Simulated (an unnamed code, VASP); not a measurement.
LuAsCl6: results and run times by method

The system is a crystal of composition LuAsCl6. A relaxation of cell and atoms at the r²SCAN+rVV10 level (8 atoms, 6×6×4 k mesh) needed 51 s in the unnamed code, on 4 threads of an Arm Neoverse V1.

Starting cell: 8 atoms, space group P4/mmm, edges of 4.437, 4.437 and 7.597 Å, angles of 90°, 18.70 Å³ per atom. Relaxation of cell and atoms, run with the unnamed code. Settings: plane waves to 500 eV with PAW; a 6×6×4 k mesh; no spin polarisation. r²SCAN+rVV10 took 51 s on 4 threads of an Arm Neoverse V1. Result: relaxed volume 19.34 Å³/atom, gap 0.54 eV.

The cell is the same as at the start above. Single point with forces and stress, run with VASP 6.6.1. Settings: plane waves to 600 eV with PAW (As, Cl, Lu); a 4×4×2 k mesh; no spin polarisation; PBEsol. Result: gap 0.37 eV, pressure 0.1 GPa, largest force 0.009 eV/Å.

The r²SCAN+rVV10 run was launched with:
    dft run input.yaml --threads 4 --pin off --max-ram 4608MiB --backend cpu --events-out ev --progress --plain --runs-dir out

Times are wall-clock times, each measured once on a shared host, where other jobs can slow it. The times of the unnamed code are those of a development build of December 2026. Gaps are read on the k mesh, which can miss the band edges. The results hold for the settings shown, and need not be converged.
